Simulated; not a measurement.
# The cost of calculations on CH3S2

CH3S2 has 6 atoms, and is taken here as neutral and with spin multiplicity 2. A run at the CCSD(T)/def2-TZVPP level (157 basis functions) took 75 s, on 2 threads of an Arm Neoverse V1.

Neighbour distances: C–S 1.77 to 1.81 Å, S–H 1.35 Å, C–H 1.09 Å. Single points, computed with an electronic-structure code. Settings: def2-TZVPP (157 functions); unrestricted. Hardware for each run: 2 threads of an Arm Neoverse V1.

| Method | Energy (hartree) | Correlation energy (hartree) | Wall time | Notes |
| --- | --- | --- | --- | --- |
| PBE-D4 | −835.89213 | – | 6.0 s |  |
| r²SCAN-D4 | −836.20529 | – | 18 s |  |
| B3LYP-D4 | −836.32897 | – | 11 s |  |
| PBE0-D4 | −835.96165 | – | 11 s |  |
| ωB97M-V | −836.21520 | – | 37 s |  |
| CCSD(T) | −835.24885 | −0.56593 | 75 s | 11 frozen orbitals |

No ratio to PBE-D4 is drawn for the higher levels, because of different settings or searches for a lower state.

The CCSD(T) run was launched with `dft run in.yaml --threads 2 --pin off --events-out ev --progress --plain --max-ram 4352MiB`.

Times are wall-clock times, each measured once on a shared host, where other jobs can slow it. The program was a development build of December 2026, and later builds may differ in speed. Unless noted, its times include a search for a lower state from other starts. Results belong to these settings; their convergence is not shown here.
